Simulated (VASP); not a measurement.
AgCuS2: results and run times by method

The system is a crystal of composition AgCuS2. A run at the r²SCAN+U level (4 atoms, 6×6×6 k mesh) finished in 58 min in VASP, with 1 MPI rank on an Intel Xeon Platinum 8488C (Sapphire Rapids).

Cell: 4 atoms, space group R-3m, edges of 6.852 Å, angles of 30.4°, 18.29 Å³ per atom. Single points with forces, stress and populations, run with VASP 6.6.1. Settings: a 6×6×6 k mesh; spin-polarised.

Method    Basis                    Gap (eV)  Pressure (GPa)  Largest force (eV/Å)  Wall time  Hardware                                                 Notes
PBE+U     PAW (Ag, Cu, S), 600 eV  none      −6.6            0.459                 7.0 min    1 MPI rank, AMD EPYC (Zen 5)                             U = 7 eV on Cu
r²SCAN+U  PAW (Ag, Cu, S), 520 eV  none      −8.3            0.418                 58 min     1 MPI rank, Intel Xeon Platinum 8488C (Sapphire Rapids)  U = 4 eV on Cu; also fields on a grid

No cost ratio is given, since the runs differ in hardware and settings. The time of r²SCAN+U includes a first step with PBE, which took 8.6 min.

Each step of the r²SCAN+U run was launched with:
    mpirun -np 1 vasp_std > vasp.out

Times are wall-clock times, each measured once on a shared host, where other jobs can slow it. Results belong to these settings; their convergence is not shown here.
